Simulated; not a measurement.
# CH3NNa at 6 levels of theory: results, times and hardware

CH3NNa has 6 atoms, and is taken here with a charge of −1 and with spin multiplicity 1. A run at the CCSD(T)/def2-TZVPPD level (160 basis functions) finished in 34 s, on 2 threads of an Arm Neoverse V2. Every run below took under a minute.

Neighbour distances: C–N 1.30 Å, N–H 1.01 to 1.03 Å, C–H 1.11 Å. No bond of normal length joins CH3N and Na, which come within 3.26 Å. Single points, computed with an electronic-structure code. Settings: def2-TZVPPD (160 functions). Each run used 2 threads of an Arm Neoverse V2.
- PBE-D4: 2.2 s; energy −256.69142 hartree
- r²SCAN-D4: 4.9 s; energy −256.82713 hartree
- B3LYP-D4: 2.2 s; energy −256.95027 hartree
- PBE0-D4: 1.9 s; energy −256.70792 hartree, HOMO–LUMO gap 1.74 eV
- ωB97M-V: 8.0 s; energy −256.85882 hartree
- CCSD(T) (3 frozen orbitals): 34 s; energy −256.47618 hartree, correlation energy −0.60181 hartree

With matching settings and hardware, r²SCAN-D4 took about 2.2 times as long as PBE-D4, ωB97M-V about 3.6 times and CCSD(T) about 15 times. The highest filled level lies above zero in at least one run, where the extra charge is then held only by the finite basis.

The CCSD(T) run was launched with `dft run in.yaml --threads 2 --pin off --events-out ev --progress --plain --max-ram 4352MiB`.

Each time is the wall time of a single run on a host shared with other jobs, which makes it rough. The times of the program are those of a development build of December 2026. Unless noted, its times include a search for a lower state from other starts. Results belong to these settings; their convergence is not shown here.
